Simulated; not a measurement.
Timings for Si2H3ClF2: LDA, CCSD(T) and more

Si2H3ClF2 (SMILES F[SiH](F)[SiH2]Cl) has 8 atoms, and is taken here as neutral and with spin multiplicity 1. A run at the CCSD(T)/def2-TZVPP level (230 basis functions) finished in 98 s, on 4 threads of an Arm Neoverse V1. Every run below took under five minutes.

Neighbour distances: Si–Cl 2.06 Å, Si–Si 2.35 Å, Si–F 1.59 Å, Si–H 1.48 Å. Single points, computed with an electronic-structure code. Each run used 4 threads of an Arm Neoverse V1.

Method      Basis                       Energy (hartree)  Correlation energy (hartree)  HOMO–LUMO gap (eV)  Dipole (D)  Wall time  Notes
LDA         def2-TZVPP (230 functions)  −1235.88513       –                             5.06                –           1.1 s
revPBE-D4   def2-TZVPP (230 functions)  −1240.71340       –                             5.31                –           1.6 s
B97M-V      def2-TZVPP (230 functions)  −1240.63815       –                             5.78                –           8.5 s
r²SCAN-D4   def2-TZVPP (230 functions)  −1240.81579       –                             5.83                1.14        4.2 s      also forces
HSE06-D4    def2-TZVPP (230 functions)  −1240.36687       –                             6.59                –           2.9 s
PBE0-D4     def2-TZVPP (230 functions)  −1240.39615       –                             7.36                –           2.8 s
r²SCAN0-D4  def2-TZVPP (230 functions)  −1240.77960       –                             7.73                –           4.7 s
PBE-QIDH    def2-TZVPP (230 functions)  −1240.11794       –                             –                   –           4.4 s      17 frozen orbitals
MP2         def2-QZVPP (414 functions)  −1239.35459       −1.00950                      –                   –           14 s       17 frozen orbitals
RPA@PBE     def2-TZVPP (230 functions)  −1239.72217       −1.49067                      –                   –           3.8 s      17 frozen orbitals
CCSD(T)     def2-TZVPP (230 functions)  −1239.30023       −0.99621                      –                   –           98 s       17 frozen orbitals

At the same numerical settings on the same kind of machine, PBE-QIDH/def2-TZVPP took about 4.2 times as long as LDA/def2-TZVPP, RPA@PBE/def2-TZVPP about 3.6 times and CCSD(T)/def2-TZVPP about 93 times. No ratio to LDA/def2-TZVPP is drawn for r²SCAN-D4/def2-TZVPP or MP2/def2-QZVPP, since the runs differ in settings.

The CCSD(T)/def2-TZVPP run was launched with:
    dft run in.yaml --threads 4 --pin off --events-out ev --progress --plain --max-ram 10444MiB

Times are wall-clock times, each measured once on a shared host, where other jobs can slow it. The times of the program are those of a development build of December 2026. Unless noted, its times include a search for a lower state from other starts. The results hold for the settings shown, and need not be converged.
